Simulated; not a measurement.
# What PBE and PBE0 cost for CHCuO2

CHCuO2 has 5 atoms, and is taken here with a charge of −1 and with spin multiplicity 2. A run at the PBE0-D4/def2-TZVPD level (174 basis functions) finished in 15 s, on 4 threads of an Intel Xeon at 2.5 GHz, building on an earlier run. Every run below took under a minute.

Neighbour distances: Cu–O 1.77 Å, Cu–C 1.78 Å, C–O 1.13 Å, O–H 0.96 Å. Single points, computed with an electronic-structure code. Settings: def2-TZVPD (174 functions); unrestricted; no search from other starts; started from an earlier run. Hardware for each run: 4 threads of an Intel Xeon at 2.5 GHz.
- PBE-D4: 9.5 s; energy −1829.37442 hartree
- r²SCAN-D4: 18 s; energy −1829.70595 hartree
- PBE0-D4: 15 s; energy −1829.34811 hartree

No ratio to PBE-D4 is drawn for r²SCAN-D4 or PBE0-D4, because of a start from an earlier run. The highest filled level lies above zero in at least one run, where the extra charge is then held only by the finite basis.

The PBE0-D4 run was launched with `dft run in.yaml --threads 4 --pin off --events-out ev --progress --plain --max-ram 3916MiB`.

Each time is the wall time of a single run on a shared host, where other jobs can slow it. The program was a development build of December 2026, and later builds may differ in speed. The results hold for the settings shown, and need not be converged.
